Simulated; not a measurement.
# How long does CCSDTQ take for TiO?

TiO has 2 atoms, and is taken here as neutral and with spin multiplicity 7, which need not be its ground state. A run at the CCSDTQ/def2-SVP level (45 basis functions) took 7.5 min, on one NVIDIA H100 GPU and 2 threads of an AMD EPYC 7R13 (Zen 3). Every run below took under ten minutes.

Neighbour distances: Ti–O 1.90 Å. Single points, run with an electronic-structure code.

| Method | Basis | Energy (hartree) | Correlation energy (hartree) | Wall time | Hardware | Notes |
| --- | --- | --- | --- | --- | --- | --- |
| BLYP | def2-TZVPP (95 functions) | −924.39803 | – | 54 s | 1 × NVIDIA H100 + 2 threads, AMD EPYC 7R13 (Zen 3) | unrestricted |
| PBE | def2-TZVPP (95 functions) | −924.07840 | – | 23 s | 1 × NVIDIA H100 + 2 threads, AMD EPYC 7R13 (Zen 3) | unrestricted |
| r²SCAN | def2-TZVPP (95 functions) | −924.32820 | – | 38 s | 1 × NVIDIA H100 + 2 threads, AMD EPYC 7R13 (Zen 3) | unrestricted |
| HF | def2-TZVPP (95 functions) | −923.12702 | – | 23 s | 1 thread, AMD EPYC 7R13 (Zen 3) | unrestricted |
| B3LYP | def2-TZVPP (95 functions) | −924.40334 | – | 11 s | 1 × NVIDIA H100 + 2 threads, AMD EPYC 7R13 (Zen 3) | unrestricted |
| PBE0 | def2-TZVPP (95 functions) | −924.11581 | – | 18 s | 1 × NVIDIA H100 + 2 threads, AMD EPYC 7R13 (Zen 3) | unrestricted |
| ωB97M-V | def2-TZVPP (95 functions) | −924.30683 | – | 16 s | 1 × NVIDIA H100 + 2 threads, AMD EPYC 7R13 (Zen 3) | unrestricted |
| B2PLYP | def2-TZVPP (95 functions) | −924.08436 | – | 47 s | 1 × NVIDIA H100 + 2 threads, AMD EPYC 7R13 (Zen 3) | 10 frozen orbitals; unrestricted |
| RPA@PBE | def2-TZVPP (95 functions) | −923.50023 | −0.40695 | 59 s | 1 × NVIDIA H100 + 2 threads, AMD EPYC 7R13 (Zen 3) | 10 frozen orbitals; unrestricted |
| CCSD(T) | def2-TZVPP (95 functions) | −923.34007 | −0.21306 | 28 s | 1 × NVIDIA H100 + 2 threads, AMD EPYC 7R13 (Zen 3) | 10 frozen orbitals; unrestricted |
| CCSDT(Q) | def2-TZVPP (95 functions) | −923.34123 | −0.21423 | 96 s | 1 × NVIDIA H100 + 2 threads, AMD EPYC 7R13 (Zen 3) | 10 frozen orbitals; unrestricted |
| CCSDTQ | def2-SVP (45 functions) | −923.05861 | −0.15697 | 7.5 min | 1 × NVIDIA H100 + 2 threads, AMD EPYC 7R13 (Zen 3) | 10 frozen orbitals; restricted open-shell |

No ratio to PBE/def2-TZVPP is drawn for the higher levels, because of different settings or searches for a lower state. CCSDT(Q)/def2-TZVPP lies 1.16 millihartree below CCSD(T)/def2-TZVPP.

The CCSDTQ/def2-SVP run was launched with `dft run in.yaml --threads 2 --pin off --events-out ev --progress --plain --max-ram 24576MiB --backend cuda --devices 0, --max-vram 18GiB`.

Each time is the wall time of a single run on a shared host, where other jobs can slow it. Other jobs may have used the GPU too. The program was a development build of December 2026, and later builds may differ in speed. Unless noted, its times include a search for a lower state from other starts. The results hold for the settings shown, and need not be converged.
